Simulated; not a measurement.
# C2H5BF2 at 2 levels of theory: results, times and hardware

C2H5BF2 has 10 atoms, and is taken here with a charge of −1 and with spin multiplicity 2. A run at the PBE0/def2-TZVPD level (236 basis functions) needed 12 s, on 2 threads of an AMD EPYC 7R43 (Zen 3). Every run below took under a minute.

Neighbour distances: B–F 1.32 Å, C–C 1.52 Å, B–C 1.56 Å, C–H 1.10 to 1.11 Å. Single point, run with an electronic-structure code. Settings: def2-TZVPD (236 functions); unrestricted; no search from other starts. PBE0 took 12 s on 2 threads of an AMD EPYC 7R43 (Zen 3). Result: energy −303.66691 hartree.

Another geometry was used too. Neighbour distances: B–F 1.48 Å, C–C 1.71 Å, B–C 1.75 Å, C–H 1.22 to 1.23 Å. The geometry need not be a minimum. Single point with forces, computed with an electronic-structure code. Settings: pcseg-2 (220 functions); unrestricted; density fitting. B97M-V took 37 s on 4 threads of an Arm Neoverse V1. Result: energy −303.80709 hartree.

The PBE0/def2-TZVPD run was launched with `dft run input.yaml --threads 2 --pin off --max-ram 5220MiB --events-out events.jsonl --progress --plain --runs-dir runs`.

Each time is the wall time of a single run on a host shared with other jobs, which makes it rough. The program was a development build of December 2026, and later builds may differ in speed. Unless noted, its times include a search for a lower state from other starts. The results hold for the settings shown, and need not be converged.
